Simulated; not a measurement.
The cost of calculations on C2H7BClF

C2H7BClF has 12 atoms, and is taken here as neutral and with spin multiplicity 1. A run at the CCSD(T)/def2-TZVPP level (264 basis functions) finished in 22 s, on 8 threads of an Intel Xeon 6975P-C (Granite Rapids).

Neighbour distances: B–F 1.35 Å, B–C 1.56 Å, Cl–H 1.29 Å, C–H 1.09 to 1.10 Å. No bond of normal length joins C2H6BF and HCl, which come within 1.98 Å. The geometry need not be a minimum. Single points, run with an electronic-structure code. Each one ran with 8 threads of an Intel Xeon 6975P-C (Granite Rapids).

Method     Basis                       Energy (hartree)  Correlation energy (hartree)  HOMO–LUMO gap (eV)  Wall time  Notes
BLYP-D4    def2-TZVPP (264 functions)  −665.43788        –                             –                   0.65 s
PBE-D4     def2-TZVPP (264 functions)  −665.05915        –                             –                   0.65 s
B97M-V     def2-TZVPP (264 functions)  −665.36198        –                             –                   1.9 s
r²SCAN-D4  def2-TZVPP (264 functions)  −665.36093        –                             –                   1.0 s
HF         STO-3G (36 functions)       −655.93525        –                             –                   0.10 s
B3LYP-D4   def2-TZVPP (264 functions)  −665.54249        –                             –                   0.80 s
PBE0-D4    def2-TZVPP (264 functions)  −665.12071        –                             8.73                0.90 s
ωB97M-V    def2-TZVPP (264 functions)  −665.38464        –                             –                   1.9 s
B2PLYP     def2-TZVPP (264 functions)  −665.21312        –                             –                   1.6 s      9 frozen orbitals
MP2        def2-QZVPP (508 functions)  −664.62485        −0.98343                      –                   6.5 s      9 frozen orbitals
RPA@PBE    def2-TZVPP (264 functions)  −665.07168        −1.50375                      –                   1.6 s      9 frozen orbitals
CCSD(T)    def2-TZVPP (264 functions)  −664.61778        −0.99864                      –                   22 s       9 frozen orbitals

On like hardware and at like settings, B2PLYP/def2-TZVPP took about 0.82 times as long as B97M-V/def2-TZVPP, RPA@PBE/def2-TZVPP about 0.82 times and CCSD(T)/def2-TZVPP about 11 times. A ratio under one can come from fewer iterations or a quieter host. No ratio to B97M-V/def2-TZVPP is drawn for B3LYP-D4/def2-TZVPP, PBE0-D4/def2-TZVPP or MP2/def2-QZVPP, because of different settings or a very short run.

The CCSD(T)/def2-TZVPP run was launched with:
    dft run in.yaml --threads 8 --pin off --events-out ev --progress --plain --max-ram 19148MiB

Each time is the wall time of a single run on a shared host, where other jobs can slow it. The program was a development build of December 2026, and later builds may differ in speed. Unless noted, its times include a search for a lower state from other starts. The results hold for the settings shown, and need not be converged.
